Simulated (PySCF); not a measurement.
What PBE and PBE0 cost for C4H9NO

C4H9NO (SMILES C1COCCN1) has 15 atoms, and is taken here as neutral and with spin multiplicity 1. An NMR calculation at the PBE0/pcSseg-1 level (147 basis functions) needed 11 s in PySCF, on 1 thread of an AMD EPYC 9R45 (Zen 5).

Neighbour distances include: C–O 1.40 to 1.41 Å, C–N 1.45 Å, C–C 1.52 Å, N–H 1.02 Å. NMR calculations, computed with PySCF 2.14.0 (with in-house routines). Settings: density fitting.

Method   Basis                     Mean C shielding (ppm)  Mean H shielding (ppm)  HOMO–LUMO gap (eV)  Wall time  Hardware                                               Notes
PBE      pcSseg-1 (147 functions)  117.6                   28.47                   5.25                18 s       1 thread, Intel Xeon Platinum 8488C (Sapphire Rapids)
PBE0     pcSseg-1 (147 functions)  124.8                   28.65                   7.53                11 s       1 thread, AMD EPYC 9R45 (Zen 5)                        also field gradients and fields on a grid
ωB97X-D  pcSseg-2 (342 functions)  122.6                   28.65                   10.36               36 s       1 thread, AMD EPYC 9R45 (Zen 5)

No ratio to PBE/pcSseg-1 is drawn for PBE0/pcSseg-1 or ωB97X-D/pcSseg-2, since the runs differ in hardware and settings.

Each time is the wall time of a single run on a shared host, where other jobs can slow it. Results belong to these settings; their convergence is not shown here.
